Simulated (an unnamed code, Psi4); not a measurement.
The cost of calculations on SnNH2Cl

SnNH2Cl (SMILES [NH2][Sn][Cl]) has 5 atoms, and is taken here as neutral and with spin multiplicity 1. A run at the CCSD(T)/def2-TZVPP level (151 basis functions) needed 19 s in the unnamed code, on 4 threads of an Arm Neoverse V1.

Neighbour distances: Sn–Cl 2.39 Å, Sn–N 2.00 Å, N–H 1.01 Å. Single points, run with the unnamed code. Settings: core potential. Each run used 4 threads of an Arm Neoverse V1.

Method      Basis                       Energy (hartree)  Correlation energy (hartree)  HOMO–LUMO gap (eV)  Dipole (D)  Wall time  Notes
LDA         def2-TZVPP (151 functions)  −728.29847        –                             3.57                –           0.60 s
revPBE-D4   def2-TZVPP (151 functions)  −730.53424        –                             3.62                –           0.95 s
B97M-V      def2-TZVPP (151 functions)  −730.44504        –                             3.94                –           4.0 s
r²SCAN-D4   def2-TZVPP (151 functions)  −730.59652        –                             3.97                3.16        2.4 s      also forces
HF          def2-TZVP (130 functions)   −728.57960        –                             –                   –           2.4 s      unrestricted
HSE06-D4    def2-TZVPP (151 functions)  −730.35626        –                             4.67                –           1.4 s
PBE0-D4     def2-TZVPP (151 functions)  −730.36837        –                             5.43                –           1.2 s
r²SCAN0-D4  def2-TZVPP (151 functions)  −730.55391        –                             5.66                –           2.4 s
B2PLYP      def2-TZVPP (151 functions)  −730.19684        –                             –                   –           2.3 s      10 frozen orbitals
MP2         def2-QZVPP (269 functions)  −729.56117        −0.96195                      –                   –           4.8 s      10 frozen orbitals
RPA@PBE     def2-TZVPP (151 functions)  −729.61222        −1.07423                      –                   –           2.4 s      10 frozen orbitals
CCSD(T)     def2-TZVPP (151 functions)  −729.33479        −0.75339                      –                   –           19 s       10 frozen orbitals

On like hardware and at like settings, B2PLYP/def2-TZVPP took about 0.58 times as long as B97M-V/def2-TZVPP, RPA@PBE/def2-TZVPP about 0.61 times and CCSD(T)/def2-TZVPP about 4.7 times. A ratio under one can come from fewer iterations or a quieter host. No ratio to B97M-V/def2-TZVPP is drawn for MP2/def2-QZVPP, since the runs differ in settings.

Neighbour distances: Sn–Cl 2.39 Å, Sn–N 2.00 Å, N–H 1.01 Å. Single points, run with Psi4 1.11. Settings: density fitting; core potential. Each one ran with 2 threads of an Intel Xeon Platinum 8259CL (Cascade Lake).

Method     Basis                       Energy (hartree)  Correlation energy (hartree)  HOMO–LUMO gap (eV)  Dipole (D)  Notes
PBE-D4     def2-TZVPP (151 functions)  −730.32618        –                             3.60                3.08
r²SCAN-D4  def2-TZVPP (151 functions)  −730.59664        –                             3.96                3.15
ωB97M-V    def2-TZVPP (151 functions)  −730.48340        –                             9.27                3.19
MP2        def2-QZVPP (269 functions)  −729.56080        −0.96172                      –                   –           10 frozen orbitals; density fitting for correlation
CCSD(T)    def2-TZVPP (151 functions)  −729.33526        −0.75399                      –                   –           10 frozen orbitals; density fitting for correlation

No ratio to PBE-D4/def2-TZVPP is drawn for the higher levels, since the runs differ in settings.

The CCSD(T)/def2-TZVPP (unnamed code) run was launched with:
    dft run in.yaml --threads 4 --pin off --events-out ev --progress --plain --max-ram 10444MiB

Times are wall-clock times, each measured once on a shared host, where other jobs can slow it. The times of the unnamed code are those of a development build of December 2026. Unless noted, its times include a search for a lower state from other starts. The results hold for the settings shown, and need not be converged.
